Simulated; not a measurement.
# What HF and r²SCAN cost for GeSiH3O2Cl

GeSiH3O2Cl has 8 atoms, and is taken here as neutral and with spin multiplicity 1. A run at the r²SCAN-D4/def2-SVP level (111 basis functions) finished in 1.4 s, on 2 threads of an Intel Xeon 6975P-C (Granite Rapids). Every run below took under ten seconds.

Neighbour distances include: Ge–Cl 2.69 Å, Ge–O 1.74 to 2.03 Å, Si–Cl 2.13 Å, Si–O 1.57 Å. Single points, computed with an electronic-structure code. Each one ran with 2 threads of an Intel Xeon 6975P-C (Granite Rapids).
- r²SCAN-D4 (def2-SVP, 111 functions; no search from other starts): 1.4 s; energy −2978.32420 hartree, HOMO–LUMO gap 4.99 eV
- HF (STO-3G, 49 functions): 0.22 s; energy −2941.42624 hartree

No cost ratio is given, since the runs differ in settings.

The r²SCAN-D4/def2-SVP run was launched with `dft run input.yaml --threads 2 --pin off --max-ram 4350MiB --events-out events.jsonl --progress --plain --runs-dir runs`.

Times are wall-clock times, each measured once on a host shared with other jobs, which makes it rough. The times of the program are those of a development build of December 2026. Unless noted, its times include a search for a lower state from other starts. Results belong to these settings; their convergence is not shown here.
